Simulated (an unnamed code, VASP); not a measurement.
Si5C5: results and run times by method

The system is a slab of composition Si5C5. A run at the r²SCAN+rVV10 level (10 atoms, 9×9×1 k mesh) needed 3.8 min in the unnamed code, on 2 threads of an AMD EPYC 7R13 (Zen 3).

Cell: 10 atoms, edges of 5.354, 8.179 and 23.602 Å, angles of 90°, 90° and 109.1°. Single point with forces and stress, computed with VASP 6.6.1. Settings: plane waves to 520 eV with PAW (C, Si); a 9×9×1 k mesh; no spin polarisation; PBE-D3(BJ). Result: gap 1.91 eV, largest force 3.044 eV/Å.

The forces show that the atoms are well away from equilibrium.

Another structure of this composition: 10 atoms, edges of 5.331, 8.143 and 23.606 Å, angles of 90°, 90° and 109.1°. Single point with forces and fields on a grid, computed with the unnamed code. Settings: plane waves to 500 eV with PAW (an earlier set); a 9×9×1 k mesh; no spin polarisation. r²SCAN+rVV10 took 3.8 min on 2 threads of an AMD EPYC 7R13 (Zen 3). Result: gap 2.19 eV, largest force 3.245 eV/Å.

The forces show that the atoms are well away from equilibrium.

The r²SCAN+rVV10 run was launched with:
    dft run input.yaml --threads 2 --pin off --max-ram 22528MiB --backend cpu --events-out ev --progress --plain --runs-dir out

Each time is the wall time of a single run on a shared host, where other jobs can slow it. The times of the unnamed code are those of a development build of December 2026. Gaps lie between the cell's highest filled and lowest empty level on the k mesh. The results hold for the settings shown, and need not be converged.
